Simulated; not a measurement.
# LiSbO2: results and run times by method

The system is a crystal of composition LiSbO2. A run at the HSE06 level (8 atoms, 4×4×4 k mesh) needed 33 s, on one NVIDIA H100 GPU and 2 threads of an AMD EPYC 7R13 (Zen 3).

Cell: 8 atoms, space group I4_1/amd, edges of 5.758 Å, angles of 133.2°, 133.2° and 68.3°, 12.46 Å³ per atom. Single points with forces, stress and bands on a path, computed with an electronic-structure code. Settings: no spin polarisation.

| Method | Basis | k mesh | Gap (eV) | Pressure (GPa) | Largest force (eV/Å) | Wall time | Hardware | Notes |
| --- | --- | --- | --- | --- | --- | --- | --- | --- |
| PBE | PAW, 420 eV | 8×8×8 | none | 3.1 | 0.082 | 9.3 s | 2 threads, AMD EPYC 7R13 (Zen 3) | also fields on a grid |
| r²SCAN | PAW, 500 eV | 8×8×8 | none | 0.0 | 0.000 | 12 s | 2 threads, AMD EPYC 7R13 (Zen 3) |  |
| HSE06 | PAW, 420 eV | 4×4×4 | 0.07 | −1.1 | 0.102 | 33 s | 1 × NVIDIA H100 + 2 threads, AMD EPYC 7R13 (Zen 3) |  |

No ratio to PBE is drawn for r²SCAN or HSE06, since the runs differ in hardware or settings.

Starting cell: 8 atoms, space group I4_1/amd, edges of 5.847 Å, angles of 133.6°, 133.6° and 67.7°, 12.87 Å³ per atom. Relaxation of cell and atoms, computed with an electronic-structure code. Settings: plane waves to 500 eV with PAW; an 8×8×8 k mesh; no spin polarisation. r²SCAN took 58 s on 2 threads of an AMD EPYC 7R13 (Zen 3). Result: relaxed volume 12.46 Å³/atom, gap 0.13 eV.

The r²SCAN (relaxation) run was launched with `dft run input.yaml --threads 2 --pin off --max-ram 18432MiB --backend cpu --events-out ev --progress --plain --runs-dir out`.

Times are wall-clock times, each measured once on a shared host, where other jobs can slow it. Other jobs may have used the GPU too. The times of the program are those of a development build of December 2026. Gaps are read on the k mesh, which can miss the band edges. The results hold for the settings shown, and need not be converged.
